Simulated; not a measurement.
# Timings for RuCN3: PBE and r²SCAN

The system is a crystal of composition RuCN3. A run at the r²SCAN level (10 atoms, 6×6×6 k mesh) finished in 17 s, on 1 thread of an AMD EPYC 7R43 (Zen 3). Every run below took under a minute.

Starting cell: 10 atoms, space group P6_3/mmc, edges of 4.700, 4.700 and 5.700 Å, angles of 90°, 90° and 120°, 10.90 Å³ per atom. Relaxation of cell and atoms, computed with an electronic-structure code. Further output: populations. Settings: plane waves to 420 eV with PAW; a 3×3×2 k mesh; spin-polarised. PBE took 41 s on 1 thread of an AMD EPYC 7R43 (Zen 3). Result: relaxed volume 11.28 Å³/atom, no gap.

Another cell: 10 atoms, space group P6_3/mmc, edges of 4.969, 4.969 and 5.276 Å, angles of 90°, 90° and 120°, 11.28 Å³ per atom. Single point with forces and stress, computed with an electronic-structure code. Settings: plane waves to 500 eV with PAW; a 6×6×6 k mesh; no spin polarisation. r²SCAN took 17 s on 1 thread of an AMD EPYC 7R43 (Zen 3). Result: no gap, pressure −4.1 GPa, largest force 0.226 eV/Å.

The r²SCAN run was launched with `dft run input.yaml --threads 1 --pin off --max-ram 2560MiB --backend cpu --events-out ev --progress --plain --runs-dir out`.

Each time is the wall time of a single run on a host shared with other jobs, which makes it rough. The times of the program are those of a development build of December 2026. The 3×3×2 mesh is coarse, and a denser one would cost more. Some runs may not have reached the lowest state. The results hold for the settings shown, and need not be converged.
